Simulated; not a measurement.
# C3H5NSe: results and run times by method

C3H5NSe (SMILES C[Se]CC#N) has 10 atoms, and is taken here as neutral and with spin multiplicity 1. A run at the CCSD(T)/def2-TZVPP level (242 basis functions) took 4.2 min, on 4 threads of an Arm Neoverse V1.

Neighbour distances: C–Se 1.94 to 1.96 Å, C–N 1.15 Å, C–C 1.44 Å, C–H 1.09 Å. Single points, computed with an electronic-structure code. Each one ran with 4 threads of an Arm Neoverse V1.

| Method | Basis | Energy (hartree) | Correlation energy (hartree) | HOMO–LUMO gap (eV) | Dipole (D) | Wall time | Notes |
| --- | --- | --- | --- | --- | --- | --- | --- |
| PBE-D4 | def2-TZVPP (242 functions) | −2573.10464 | – | 4.01 | 3.12 | 3.2 s | also forces |
| r²SCAN-D4 | def2-TZVPP (242 functions) | −2573.56536 | – | 4.46 | 3.18 | 6.5 s | also forces |
| PBE0-D4 | def2-TZVPP (242 functions) | −2573.19180 | – | 6.14 | – | 5.0 s |  |
| ωB97M-V | def2-TZVPP (242 functions) | −2573.47254 | – | 10.33 | 3.17 | 16 s | also forces |
| ωB97X-V | def2-TZVPP (242 functions) | −2573.40563 | – | 10.63 | – | 11 s |  |
| B2PLYP | def2-TZVPP (242 functions) | −2573.15557 | – | – | – | 8.5 s | 13 frozen orbitals |
| MP2 | def2-QZVPP (467 functions) | −2572.21802 | −1.30439 | – | – | 45 s | 13 frozen orbitals |
| CCSD(T) | def2-TZVPP (242 functions) | −2571.88565 | −1.02668 | – | – | 4.2 min | 13 frozen orbitals |

At the same numerical settings on the same kind of machine, r²SCAN-D4/def2-TZVPP took about 2.0 times as long as PBE-D4/def2-TZVPP, and ωB97M-V/def2-TZVPP about 4.8 times. No ratio to PBE-D4/def2-TZVPP is drawn for the other higher levels, since the runs differ in settings.

The CCSD(T)/def2-TZVPP run was launched with `dft run in.yaml --threads 4 --pin off --events-out ev --progress --plain --max-ram 10444MiB`.

Each time is the wall time of a single run on a host shared with other jobs, which makes it rough. The times of the program are those of a development build of December 2026. Unless noted, its times include a search for a lower state from other starts. The results hold for the settings shown, and need not be converged.
